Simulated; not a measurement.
MoH2O at 10 levels of theory: results, times and hardware

MoH2O has 4 atoms, and is taken here with a charge of +1 and with spin multiplicity 4, which need not be its ground state. A run at the CCSDT(Q)/def2-TZVPP level (115 basis functions) needed 3.4 min, on one NVIDIA H100 GPU and 2 threads of an AMD EPYC 7R13 (Zen 3).

Neighbour distances: Mo–O 2.17 Å, O–H 0.96 Å. Single points, run with an electronic-structure code. Settings: def2-TZVPP (115 functions); core potential.

Method    Energy (hartree)  Correlation energy (hartree)  Wall time  Hardware                                            Notes
PBE       −144.24407        –                             26 s       1 × NVIDIA H100 + 2 threads, AMD EPYC 7R13 (Zen 3)  unrestricted
r²SCAN    −144.31200        –                             32 s       1 × NVIDIA H100 + 2 threads, AMD EPYC 7R13 (Zen 3)  unrestricted
HF        −143.37338        –                             43 s       1 thread, AMD EPYC 7R13 (Zen 3)                     unrestricted
B3LYP     −144.33941        –                             11 s       1 × NVIDIA H100 + 2 threads, AMD EPYC 7R13 (Zen 3)  unrestricted
HSE06     −144.22158        –                             15 s       1 × NVIDIA H100 + 2 threads, AMD EPYC 7R13 (Zen 3)  unrestricted
ωB97M-V   −144.19794        –                             30 s       1 × NVIDIA H100 + 2 threads, AMD EPYC 7R13 (Zen 3)  unrestricted
B2PLYP    −144.09115        –                             17 s       1 × NVIDIA H100 + 2 threads, AMD EPYC 7R13 (Zen 3)  5 frozen orbitals; unrestricted
RPA@PBE   −143.91938        −0.57193                      24 s       1 × NVIDIA H100 + 2 threads, AMD EPYC 7R13 (Zen 3)  5 frozen orbitals; unrestricted
CCSD(T)   −143.71291        −0.37174                      50 s       1 × NVIDIA H100 + 2 threads, AMD EPYC 7R13 (Zen 3)  5 frozen orbitals; restricted open-shell
CCSDT(Q)  −143.71557        −0.37440                      3.4 min    1 × NVIDIA H100 + 2 threads, AMD EPYC 7R13 (Zen 3)  5 frozen orbitals; restricted open-shell

No ratio to PBE is drawn for the higher levels, because of different settings or searches for a lower state. ⟨S²⟩ of the unrestricted determinant reaches 4.75, against 3.75 for a pure spin state. CCSDT(Q) lies 2.66 millihartree below CCSD(T).

The CCSDT(Q) run was launched with:
    dft run in.yaml --threads 2 --pin off --events-out ev --progress --plain --max-ram 24576MiB --backend cuda --devices 0, --max-vram 18GiB

Each time is the wall time of a single run on a host shared with other jobs, which makes it rough. Other jobs may have used the GPU too. The program was a development build of December 2026, and later builds may differ in speed. Unless noted, its times include a search for a lower state from other starts. Results belong to these settings; their convergence is not shown here.
